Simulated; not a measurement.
Ca3Ir4Ge4: results and run times by method

The system is a crystal of composition Ca3Ir4Ge4. A relaxation of cell and atoms at the r²SCAN level (11 atoms, 8×8×8 k mesh) took 8.6 min, on 1 thread of an Arm Neoverse V1. Every run below took under ten minutes.

Starting cell: 11 atoms, space group I-43m, edges of 6.574 Å, angles of 109.5°, 19.89 Å³ per atom. Relaxations of cell and atoms, computed with an electronic-structure code. Settings: an 8×8×8 k mesh; no spin polarisation. Each one ran with 1 thread of an Arm Neoverse V1.

Method  Basis        Relaxed volume (Å³/atom)  Gap (eV)  Wall time
PBE     PAW, 420 eV  20.32                     none      4.7 min
r²SCAN  PAW, 500 eV  19.82                     none      8.6 min

No ratio is drawn from the two times, since the runs differ in settings.

The r²SCAN run was launched with:
    dft run input.yaml --threads 1 --pin off --max-ram 2560MiB --backend cpu --events-out ev --progress --plain --runs-dir out

Each time is the wall time of a single run on a shared host, where other jobs can slow it. The times of the program are those of a development build of December 2026. The results hold for the settings shown, and need not be converged.
